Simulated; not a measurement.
# How long does CCSD(T) take for Si3H4?

Si3H4 has 7 atoms, and is taken here as neutral and with spin multiplicity 5, which need not be its ground state. A run at the CCSD(T)/def2-TZVPP level (182 basis functions) needed 4.1 min, on 4 threads of an Arm Neoverse V1, building on an earlier run. Every run below took under five minutes.

Neighbour distances: Si–Si 2.31 Å, Si–H 1.49 Å. Single points, run with an electronic-structure code. Settings: unrestricted; no search from other starts; started from an earlier run. Each run used 4 threads of an Arm Neoverse V1.

| Method | Basis | Energy (hartree) | Correlation energy (hartree) | Wall time | Notes |
| --- | --- | --- | --- | --- | --- |
| PBE-D4 | def2-TZVP (135 functions) | −870.28171 | – | 1.5 s |  |
| revPBE-D4 | def2-TZVP (135 functions) | −870.57119 | – | 1.5 s |  |
| r²SCAN-D4 | def2-TZVP (135 functions) | −870.65230 | – | 3.7 s |  |
| BHLYP-D4 | def2-TZVP (135 functions) | −870.72859 | – | 1.9 s |  |
| LC-ωPBE | def2-TZVP (135 functions) | −870.44210 | – | 1.9 s |  |
| PBE0-D4 | def2-TZVP (135 functions) | −870.36680 | – | 1.9 s |  |
| PBE-QIDH | def2-TZVP (135 functions) | −870.08761 | – | 3.0 s | 15 frozen orbitals |
| MP2 | def2-TZVP (135 functions) | −869.28708 | −0.26890 | 1.1 s | 15 frozen orbitals |
| RPA@PBE | def2-TZVP (135 functions) | −869.55650 | −0.58800 | 2.2 s | 15 frozen orbitals |
| CCSD(T) | def2-TZVPP (182 functions) | −869.37283 | −0.35382 | 4.1 min | 15 frozen orbitals |

No ratio to PBE-D4/def2-TZVP is drawn for the higher levels, because of different settings or a start from an earlier run.

The CCSD(T)/def2-TZVPP run was launched with `dft run in.yaml --threads 4 --pin off --events-out ev --progress --plain --max-ram 3916MiB`.

Each time is the wall time of a single run on a host shared with other jobs, which makes it rough. The program was a development build of December 2026, and later builds may differ in speed. Results belong to these settings; their convergence is not shown here.
